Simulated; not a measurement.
# Timings for PaEuO4: PBE, HSE06 and more

The system is a crystal of composition PaEuO4. A run at the HSE06 level (6 atoms, 4×4×2 k mesh) finished in 22 s, on 8 threads of an Arm Neoverse V2, building on an earlier run. Every run below took under a minute.

Cell: 6 atoms, space group P4/mmm, edges of 3.841, 3.841 and 5.488 Å, angles of 90°, 13.49 Å³ per atom. Single points with forces, stress and populations, computed with an electronic-structure code. Settings: plane waves to 420 eV with PAW; a 4×4×2 k mesh; spin-polarised. Each run used 8 threads of an Arm Neoverse V2.
- PBE (also fields on a grid): 2.6 s; no gap, pressure −1.4 GPa, largest force 0.156 eV/Å, net moment 6.00 μB
- HSE06 (started from an earlier run; also DOS): 22 s; gap 3.56 eV, pressure −7.2 GPa, largest force 0.267 eV/Å, net moment 6.00 μB
- PBE0 (started from an earlier run; also DOS and fields on a grid): 22 s; gap 4.37 eV, pressure −7.1 GPa, largest force 0.260 eV/Å, net moment 6.00 μB

No ratio to PBE is drawn for HSE06 or PBE0, since the runs differ in settings. HSE06 gives a gap of 3.56 eV where PBE gives none.

The HSE06 run was launched with `dft run input.yaml --threads 8 --pin off --max-ram 12288MiB --backend cpu --events-out ev --progress --plain --runs-dir out`.

Times are wall-clock times, each measured once on a host shared with other jobs, which makes it rough. The program was a development build of December 2026, and later builds may differ in speed. With spin, its times can include a search for a lower state. Gaps are read on the k mesh, which can miss the band edges. The 4×4×2 mesh is coarse, and a denser one would cost more. Results belong to these settings; their convergence is not shown here.
